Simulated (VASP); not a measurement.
# LaCoNO2 at 2 levels of theory: results, times and hardware

The system is a supercell of composition LaCoNO2. A run at the r²SCAN level (5 atoms, 5×5×5 k mesh) finished in 8.7 min in VASP, with 1 MPI rank on an AMD EPYC (Zen 3).

Cell: 5 atoms, edges of 3.748, 3.911 and 3.905 Å, angles of 90°, 89.9° and 90°, 11.45 Å³ per atom. Single point with forces, stress and populations, computed with VASP 6.6.1. Settings: plane waves to 520 eV with PAW (Co, La, N, O); a 5×5×5 shifted k mesh; spin-polarised. PBE+U (U = 4.79 eV on Co) took 4.2 min with 1 MPI rank on an AMD EPYC 7R13 (Zen 3). Result: no gap, pressure 0.6 GPa, net moment 2.79 μB.

Another structure of this composition: 5 atoms, edges of 3.916, 3.904 and 3.900 Å, angles of 90.2°, 90.3° and 90.2°, 11.92 Å³ per atom. Single point with forces and stress, computed with VASP 6.6.1. Settings: plane waves to 580 eV with PAW (Co, La, N, O); a 5×5×5 k mesh; no spin polarisation. r²SCAN took 8.7 min with 1 MPI rank on an AMD EPYC (Zen 3). Result: no gap, pressure −14.8 GPa, largest force 0.569 eV/Å.

The forces show that the atoms are well away from equilibrium. The time of r²SCAN includes a first step with PBE, which took 2.7 min.

Each step of the r²SCAN run was launched with `mpirun -np 1 vasp_std > vasp.out`.

Each time is the wall time of a single run on a host shared with other jobs, which makes it rough. Results belong to these settings; their convergence is not shown here.
